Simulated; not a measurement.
# Rb3Sc2Br9 at 2 levels of theory: results, times and hardware

The system is a periodic cell of composition Rb3Sc2Br9. A run at the r²SCAN level (28 atoms, 4×4×2 k mesh) took 3.6 min, on 2 threads of an Arm Neoverse N1.

Cell: 28 atoms, space group P6_3/mmc, edges of 7.586, 7.586 and 19.288 Å, angles of 90°, 90° and 120°, 34.34 Å³ per atom. Single points with forces and stress, run with an electronic-structure code. Settings: no spin polarisation.
- PBE (plane waves to 420 eV with PAW; 3×3×1 mesh): 28 s on 1 thread of an Arm Neoverse V1; gap 2.86 eV, pressure 0.6 GPa, largest force 0.030 eV/Å
- r²SCAN (plane waves to 500 eV with PAW; 4×4×2 mesh; also populations, fields on a grid and field gradients): 3.6 min on 2 threads of an Arm Neoverse N1; gap 3.26 eV, pressure −0.1 GPa, largest force 0.040 eV/Å

No ratio is drawn from the two times, since the runs differ in hardware and settings.

The r²SCAN run was launched with `dft run input.yaml --threads 2 --pin off --max-ram 5120MiB --backend cpu --events-out ev --progress --plain --runs-dir out`.

Each time is the wall time of a single run on a shared host, where other jobs can slow it. The times of the program are those of a development build of December 2026. Gaps are read on the k mesh, which can miss the band edges. Results belong to these settings; their convergence is not shown here.
